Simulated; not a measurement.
# The cost of calculations on CH2CaNaS

CH2CaNaS has 6 atoms, and is taken here with a charge of −1 and with spin multiplicity 1. A run at the r²SCAN-D4/def2-SVPD level (108 basis functions) needed 3.3 s, on 2 threads of an Arm Neoverse V2. Every run below took under ten seconds.

Neighbour distances include: Ca–S 2.92 Å, Na–Ca 3.03 Å, Ca–C 2.60 Å, C–S 1.61 Å. Single points, computed with an electronic-structure code. Hardware for each run: 2 threads of an Arm Neoverse V2.

| Method | Basis | Energy (hartree) | Wall time | Notes |
| --- | --- | --- | --- | --- |
| r²SCAN-D4 | def2-SVPD (108 functions) | −1276.87500 | 3.3 s | no search from other starts |
| HF | STO-3G (38 functions) | −1261.14331 | 0.16 s |  |

No ratio is drawn from the two times, since the runs differ in settings.

The r²SCAN-D4/def2-SVPD run was launched with `dft run input.yaml --threads 2 --pin off --max-ram 4350MiB --events-out events.jsonl --progress --plain --runs-dir runs`.

Times are wall-clock times, each measured once on a host shared with other jobs, which makes it rough. The times of the program are those of a development build of December 2026. Unless noted, its times include a search for a lower state from other starts. Results belong to these settings; their convergence is not shown here.
